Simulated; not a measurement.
# Timings for YInAl2Sb4: PBEsol and r²SCAN

The system is a crystal of composition YInAl2Sb4. A relaxation of cell and atoms at the r²SCAN level (16 atoms, 6×6×6 k mesh) finished in 7.4 min, on 2 threads of a virtual AMD Turin (Zen 5).

Starting cell: 16 atoms, space group P-42m, edges of 9.201 Å, angles of 87.9°, 121.2° and 121.2°, 33.76 Å³ per atom. Relaxation of cell and atoms, run with an electronic-structure code. Settings: plane waves to 500 eV with PAW; a 6×6×6 k mesh; no spin polarisation. r²SCAN took 7.4 min on 2 threads of a virtual AMD Turin (Zen 5). Result: relaxed volume 33.95 Å³/atom, gap 0.99 eV.

Starting cell: 16 atoms, space group P-42m, edges of 9.152 Å, angles of 87.6°, 121.4° and 121.4°, 33.12 Å³ per atom. Relaxation of cell and atoms, run with an electronic-structure code. Settings: plane waves to 420 eV with PAW; a 6×6×6 k mesh; no spin polarisation. PBEsol took 21 min on 2 threads of an AMD EPYC (Zen 3). Result: relaxed volume 33.33 Å³/atom, gap 0.64 eV.

The r²SCAN run was launched with `dft run input.yaml --threads 2 --pin off --max-ram 5120MiB --backend cpu --events-out ev --progress --plain --runs-dir out`.

Times are wall-clock times, each measured once on a shared host, where other jobs can slow it. The times of the program are those of a development build of December 2026. Gaps are read on the k mesh, which can miss the band edges. Results belong to these settings; their convergence is not shown here.
